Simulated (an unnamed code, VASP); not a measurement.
# ScAgSe2 at 6 levels of theory: results, times and hardware

The system is a crystal of composition ScAgSe2. A run at the G₀W₀@PBE level (4 atoms, 4×4×4 k mesh) took 26 min in VASP, with 1 MPI rank on an Intel Xeon.

Cell: 4 atoms, space group R-3m, edges of 6.962 Å, angles of 32.8°, 22.02 Å³ per atom. Single points, run with VASP 6.6.1. Settings: a 4×4×4 k mesh; no spin polarisation.

| Method | Basis | Gap (eV) | Pressure (GPa) | Largest force (eV/Å) | Wall time | Hardware | Notes |
| --- | --- | --- | --- | --- | --- | --- | --- |
| PBE | PAW (Ag, Sc_sv, Se), 500 eV | 0.93 | 1.2 | 0.064 | 1.9 min | 1 MPI rank, Intel Xeon | also forces and stress |
| r²SCAN | PAW (Ag, Sc_sv, Se), 550 eV | 1.29 | 0.3 | 0.025 | 5.6 min | 1 MPI rank, Intel Xeon | also forces and stress |
| G₀W₀@LDA | PAW (Ag_GW, Sc_sv_GW, Se_GW), 500 eV | 1.97 | – | – | 22 min | 1 MPI rank, AMD EPYC (Zen 5) | 47 bands; screening to 60 eV; PRECFOCK = Fast |
| G₀W₀@PBE | PAW (Ag_GW, Sc_sv_GW, Se_GW), 500 eV | 2.04 | – | – | 26 min | 1 MPI rank, Intel Xeon | 67 bands; screening to 60 eV; PRECFOCK = Fast |

No ratio to PBE is drawn for r²SCAN, G₀W₀@LDA or G₀W₀@PBE, since the runs differ in hardware or settings. The 1.97 eV of G₀W₀@LDA is a quasiparticle gap; its starting point has 0.81 eV. The time of r²SCAN includes a first step with PBE, which took 92 s. Of the 26 min for G₀W₀@PBE, the GW step itself took 19 min.

The cell is the same as above. Single points with forces and stress, run with the unnamed code. Settings: no spin polarisation.

| Method | Basis | k mesh | Gap (eV) | Pressure (GPa) | Largest force (eV/Å) | Hardware | Notes |
| --- | --- | --- | --- | --- | --- | --- | --- |
| PBE | PAW, 420 eV | 8×8×8 | 0.96 | 1.0 | 0.049 | 2 threads, Intel Xeon Platinum 8259CL (Cascade Lake) | also bands on a path and fields on a grid |
| r²SCAN | PAW, 500 eV | 6×6×6 | 1.30 | 0.0 | 0.004 | 4 threads, Intel Xeon 6975P-C (Granite Rapids) |  |
| HSE06 | PAW, 420 eV | 4×4×4 | 1.92 | 0.3 | 0.122 | 4 threads, Intel Xeon 6975P-C (Granite Rapids) |  |

No ratio to PBE is drawn for r²SCAN or HSE06, since the runs differ in hardware and settings.

Starting cell: 4 atoms, space group R-3m, edges of 6.977 Å, angles of 32.9°, 22.31 Å³ per atom. Relaxations of cell and atoms, computed with the unnamed code. Settings: an 8×8×8 k mesh; no spin polarisation. Each one ran with 2 threads of an Arm Neoverse V2.

| Method | Basis | Relaxed volume (Å³/atom) | Gap (eV) |
| --- | --- | --- | --- |
| PBEsol | PAW, 420 eV | 21.05 | 0.83 |
| r²SCAN | PAW, 500 eV | 22.02 | 1.30 |

Each step of the G₀W₀@PBE run was launched with `mpirun -np 1 vasp_std > vasp.out`.

Each time is the wall time of a single run on a shared host, where other jobs can slow it. The unnamed code was a development build of December 2026. Gaps are read on the k mesh, which can miss the band edges. The results hold for the settings shown, and need not be converged.
